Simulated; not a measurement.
# The cost of calculations on C3H6F

C3H6F (SMILES C[C-](C)F) has 10 atoms, and is taken here with a charge of −1 and with spin multiplicity 1. A run at the CCSD(T)/def2-SVPD level (131 basis functions) finished in 23 s, on 2 threads of an Arm Neoverse V1. Every run below took under a minute.

Neighbour distances: C–F 1.51 Å, C–C 1.51 Å, C–H 1.10 to 1.14 Å. Single points, computed with an electronic-structure code. Each run used 2 threads of an Arm Neoverse V1.

| Method | Basis | Energy (hartree) | Correlation energy (hartree) | HOMO–LUMO gap (eV) | Wall time | Notes |
| --- | --- | --- | --- | --- | --- | --- |
| PBE0 | def2-TZVPD (205 functions) | −217.55994 | – | 3.25 | 4.5 s | also forces |
| MP2 | def2-TZVPPD (253 functions) | −217.33187 | −0.80166 | – | 6.0 s | 4 frozen orbitals |
| CCSD(T) | def2-SVPD (131 functions) | −217.01548 | −0.72893 | – | 23 s | 4 frozen orbitals |

No ratio to PBE0/def2-TZVPD is drawn for MP2/def2-TZVPPD or CCSD(T)/def2-SVPD, since the runs differ in settings. The highest filled level lies above zero in at least one run, where the extra charge is then held only by the finite basis.

Another geometry was used too. Neighbour distances: C–F 1.52 Å, C–C 1.54 Å, C–H 1.09 to 1.11 Å. Single point, run with an electronic-structure code. Settings: def2-SVPD (131 functions); no search from other starts. r²SCAN-D4 took 2.0 s on 2 threads of an Arm Neoverse V1. Result: energy −217.44415 hartree.

The CCSD(T)/def2-SVPD run was launched with `dft run input.yaml --threads 2 --pin off --max-ram 4350MiB --events-out events.jsonl --progress --plain --runs-dir runs`.

Times are wall-clock times, each measured once on a host shared with other jobs, which makes it rough. The program was a development build of December 2026, and later builds may differ in speed. Unless noted, its times include a search for a lower state from other starts. The results hold for the settings shown, and need not be converged.
